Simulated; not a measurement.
# What PBE and r²SCAN cost for Nb3WC4

The system is a crystal of composition Nb3WC4. A run at the r²SCAN level (8 atoms, 12×12×12 k mesh) finished in 84 s, on 1 thread of an Arm Neoverse V2. Every run below took under five minutes.

Starting cell: 8 atoms, space group R-3m, edges of 10.887 Å, angles of 17.3°, 12.51 Å³ per atom. Relaxation of cell and atoms, computed with an electronic-structure code. Settings: plane waves to 420 eV with PAW; a 6×6×6 k mesh; no spin polarisation. PBE took 37 s on 1 thread of an Arm Neoverse V2. Result: relaxed volume 11.07 Å³/atom, no gap.

Another cell: 8 atoms, space group R-3m, edges of 10.441 Å, angles of 17.4°, 11.06 Å³ per atom. Single point with forces and stress, computed with an electronic-structure code. Settings: plane waves to 500 eV with PAW; a 12×12×12 k mesh; no spin polarisation. r²SCAN took 84 s on 1 thread of an Arm Neoverse V2. Result: no gap, pressure −1.4 GPa, largest force 0.052 eV/Å.

The r²SCAN run was launched with `dft run input.yaml --threads 1 --pin off --max-ram 2560MiB --backend cpu --events-out ev --progress --plain --runs-dir out`.

Times are wall-clock times, each measured once on a host shared with other jobs, which makes it rough. The program was a development build of December 2026, and later builds may differ in speed. Results belong to these settings; their convergence is not shown here.
